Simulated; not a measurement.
Ge3Se2: results and run times by method

Ge3Se2 has 5 atoms, and is taken here with a charge of −1 and with spin multiplicity 2. A run at the PBE0-D4/def2-TZVPD level (276 basis functions) took 26 s, on 4 threads of an Arm Neoverse V2. Every run below took under a minute.

Neighbour distances: Ge–Se 2.49 to 2.63 Å, Ge–Ge 2.64 Å. Single points, computed with an electronic-structure code. Settings: def2-TZVPD (276 functions); unrestricted; no search from other starts. Each run used 4 threads of an Arm Neoverse V2.

Method     Energy (hartree)  Wall time  Notes
PBE-D4     −11032.69246      14 s       started from an earlier run
r²SCAN-D4  −11034.27802      27 s       started from an earlier run
PBE0-D4    −11032.98622      26 s

No ratio to PBE-D4 is drawn for r²SCAN-D4 or PBE0-D4, because of different settings or a start from an earlier run. The highest filled level lies above zero in at least one run, where the extra charge is then held only by the finite basis.

The PBE0-D4 run was launched with:
    dft run in.yaml --threads 4 --pin off --events-out ev --progress --plain --max-ram 4787MiB

Times are wall-clock times, each measured once on a shared host, where other jobs can slow it. The times of the program are those of a development build of December 2026. The results hold for the settings shown, and need not be converged.
